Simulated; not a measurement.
# The cost of calculations on ZrH2OCl2F2

ZrH2OCl2F2 has 8 atoms, and is taken here as neutral and with spin multiplicity 1. A geometry optimisation at the PBE0-D4/def2-SVP level (119 basis functions) finished in 12 s, on 4 threads of an AMD EPYC 9R45 (Zen 5). Every run below took under a minute.

Neighbour distances at the start include: Zr–Cl 2.34 Å, Zr–F 1.88 Å, Zr–O 2.01 Å, F–H 0.93 Å. No bond of normal length joins ZrHOCl2F and HF, which come within 2.20 Å. Geometry optimisation, computed with an electronic-structure code. Settings: def2-SVP (119 functions); core potential. PBE0-D4 took 12 s on 4 threads of an AMD EPYC 9R45 (Zen 5). Result: energy −1242.81733 hartree, dipole 3.78 D.

Neighbour distances at the start include: Zr–Cl 2.35 Å, Zr–F 1.90 Å, Zr–O 2.02 Å, F–H 0.93 Å. No bond of normal length joins ZrHOCl2F and HF, which come within 2.20 Å. Geometry optimisation, run with an electronic-structure code. Settings: def2-SVP (119 functions); core potential. PBE took 36 s on 4 threads of an Intel Xeon Platinum 8488C (Sapphire Rapids). Result: energy −1242.79393 hartree, dipole 4.68 D.

The PBE0-D4 run was launched with `dft run input.yaml --threads 4 --pin off --max-ram 5120MiB --backend cpu --events-out ev --progress --plain --runs-dir out`.

Times are wall-clock times, each measured once on a shared host, where other jobs can slow it. The program was a development build of December 2026, and later builds may differ in speed. Unless noted, its times include a search for a lower state from other starts. The results hold for the settings shown, and need not be converged.
